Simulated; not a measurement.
# The cost of calculations on SiH3S

SiH3S (SMILES [SiH][SH2]) has 5 atoms, and is taken here as neutral and with spin multiplicity 2. A run at the r²SCAN-D4/def2-SVP level (51 basis functions) needed 1.1 s, on 1 thread of an Intel Xeon 6975P-C (Granite Rapids). Every run below took under ten seconds.

Neighbour distances: Si–S 2.57 Å, S–H 1.33 to 1.37 Å, Si–H 1.49 Å. Single points, computed with an electronic-structure code. Settings: unrestricted. Each one ran with 1 thread of an Intel Xeon 6975P-C (Granite Rapids).

| Method | Basis | Energy (hartree) | Wall time | Notes |
| --- | --- | --- | --- | --- |
| r²SCAN-D4 | def2-SVP (51 functions) | −689.10590 | 1.1 s | no search from other starts |
| HF | STO-3G (21 functions) | −680.37124 | 0.10 s |  |

No cost ratio is given, since the runs differ in settings.

The r²SCAN-D4/def2-SVP run was launched with `dft run input.yaml --threads 1 --pin off --max-ram 2610MiB --events-out events.jsonl --progress --plain --runs-dir runs`.

Times are wall-clock times, each measured once on a shared host, where other jobs can slow it. The times of the program are those of a development build of December 2026. Unless noted, its times include a search for a lower state from other starts. Results belong to these settings; their convergence is not shown here.
